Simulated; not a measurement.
# What r²SCAN and CCSD(T) cost for C4H4Sn

C4H4Sn (SMILES [CH][C][C+]([CH2+])[SnH-2]) has 9 atoms, and is taken here as neutral and with spin multiplicity 1. A run at the CCSD(T)/def2-SVP level (102 basis functions) finished in 12 s, on 2 threads of an AMD EPYC 7R43 (Zen 3).

Neighbour distances: Sn–C 2.21 Å, C–C 1.22 to 1.42 Å, Sn–H 1.79 Å, C–H 1.07 to 1.10 Å. Single points, run with an electronic-structure code. Settings: core potential. Each run used 2 threads of an AMD EPYC 7R43 (Zen 3).

| Method | Basis | Energy (hartree) | Correlation energy (hartree) | Wall time | Notes |
| --- | --- | --- | --- | --- | --- |
| MP2 | def2-TZVPP (230 functions) | −368.01929 | −0.92838 | 8.1 s | 8 frozen orbitals |
| CCSD(T) | def2-SVP (102 functions) | −367.58785 | −0.67606 | 12 s | 8 frozen orbitals |

No cost ratio is given, since the runs differ in settings.

Another geometry was used too. Neighbour distances: Sn–C 2.26 Å, C–C 1.20 to 1.41 Å, Sn–H 1.82 Å, C–H 1.05 to 1.08 Å. Single point, computed with an electronic-structure code. Settings: def2-SVP (102 functions); no search from other starts; core potential. r²SCAN-D4 took 2.6 s on 2 threads of an AMD EPYC 7R43 (Zen 3). Result: energy −368.86495 hartree, HOMO–LUMO gap 2.22 eV.

The CCSD(T)/def2-SVP run was launched with `dft run input.yaml --threads 2 --pin off --max-ram 5220MiB --events-out events.jsonl --progress --plain --runs-dir runs`.

Times are wall-clock times, each measured once on a shared host, where other jobs can slow it. The program was a development build of December 2026, and later builds may differ in speed. Unless noted, its times include a search for a lower state from other starts. The results hold for the settings shown, and need not be converged.
